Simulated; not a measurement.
# What HF and r²SCAN cost for CH4O2Zn

CH4O2Zn has 8 atoms, and is taken here as neutral and with spin multiplicity 3, which need not be its ground state. A run at the r²SCAN-D4/def2-SVP level (93 basis functions) took 3.6 s, on 2 threads of an Arm Neoverse V1. Every run below took under ten seconds.

Neighbour distances include: Zn–O 2.33 Å, Zn–C 1.97 Å, C–O 1.36 Å, Zn–H 1.52 Å. Single points, run with an electronic-structure code. Settings: unrestricted. Each one ran with 2 threads of an Arm Neoverse V1.

| Method | Basis | Energy (hartree) | Wall time | Notes |
| --- | --- | --- | --- | --- |
| r²SCAN-D4 | def2-SVP (93 functions) | −1969.70138 | 3.6 s | no search from other starts |
| HF | STO-3G (37 functions) | −1944.70416 | 5.4 s |  |

No cost ratio is given, since the runs differ in settings. ⟨S²⟩ of the unrestricted determinant reaches 3.71, against 2.00 for a pure spin state.

The r²SCAN-D4/def2-SVP run was launched with `dft run input.yaml --threads 2 --pin off --max-ram 5220MiB --events-out events.jsonl --progress --plain --runs-dir runs`.

Each time is the wall time of a single run on a shared host, where other jobs can slow it. The times of the program are those of a development build of December 2026. Unless noted, its times include a search for a lower state from other starts. The results hold for the settings shown, and need not be converged.
